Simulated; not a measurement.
What PBE and B2PLYP cost for CHCdN

CHCdN (SMILES N#[C][CdH]) has 4 atoms, and is taken here as neutral and with spin multiplicity 1. A geometry optimisation at the B2PLYP/def2-TZVPP level (132 basis functions) needed 27 s, on 2 threads of an Arm Neoverse V1. Every run below took under a minute.

Neighbour distances at the start: Cd–C 2.07 Å, C–N 1.15 Å, Cd–H 1.65 Å. Geometry optimisations, computed with an electronic-structure code. Settings: def2-TZVPP (132 functions); core potential. Each run used 2 threads of an Arm Neoverse V1.

Method     Energy (hartree)  Dipole (D)  Wall time  Notes
PBE-D4     −261.12509        3.94        5.9 s
r²SCAN-D4  −261.23544        4.01        12 s
B3LYP-D4   −261.29596        4.11        8.3 s
B2PLYP     −261.08291        –           27 s       2 frozen orbitals

No ratio to PBE-D4 is drawn for r²SCAN-D4, B3LYP-D4 or B2PLYP, because of possibly different numbers of steps.

The B2PLYP run was launched with:
    dft run input.yaml --threads 2 --pin off --max-ram 5120MiB --backend cpu --events-out ev --progress --plain --runs-dir out

Each time is the wall time of a single run on a host shared with other jobs, which makes it rough. The program was a development build of December 2026, and later builds may differ in speed. Unless noted, its times include a search for a lower state from other starts. Results belong to these settings; their convergence is not shown here.
